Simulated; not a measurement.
# C2H5CuOSi at 3 levels of theory: results, times and hardware

C2H5CuOSi has 10 atoms, and is taken here as neutral and with spin multiplicity 1. A run at the CCSD(T)/def2-SVP level (116 basis functions) took 32 s, on 2 threads of an Arm Neoverse V1.

Neighbour distances include: Cu–Si 2.22 Å, Cu–C 1.94 Å, Si–O 1.55 Å, C–C 1.53 Å. Single points, run with an electronic-structure code. Each one ran with 2 threads of an Arm Neoverse V1.
- MP2 (def2-TZVPP, 269 functions; 13 frozen orbitals): 12 s; energy −2083.01286 hartree, correlation energy −1.61944 hartree
- CCSD(T) (def2-SVP, 116 functions; 13 frozen orbitals): 32 s; energy −2081.90143 hartree, correlation energy −1.02750 hartree

No cost ratio is given, since the runs differ in settings.

Another geometry was used too. Neighbour distances include: Cu–Si 2.22 Å, Cu–C 2.04 Å, Si–O 1.51 Å, C–C 1.55 Å. Single point, run with an electronic-structure code. Settings: def2-SVP (116 functions); no search from other starts. r²SCAN-D4 took 2.9 s on 2 threads of an Arm Neoverse V1. Result: energy −2083.87938 hartree.

The CCSD(T)/def2-SVP run was launched with `dft run input.yaml --threads 2 --pin off --max-ram 4350MiB --events-out events.jsonl --progress --plain --runs-dir runs`.

Times are wall-clock times, each measured once on a shared host, where other jobs can slow it. The times of the program are those of a development build of December 2026. Unless noted, its times include a search for a lower state from other starts. Results belong to these settings; their convergence is not shown here.
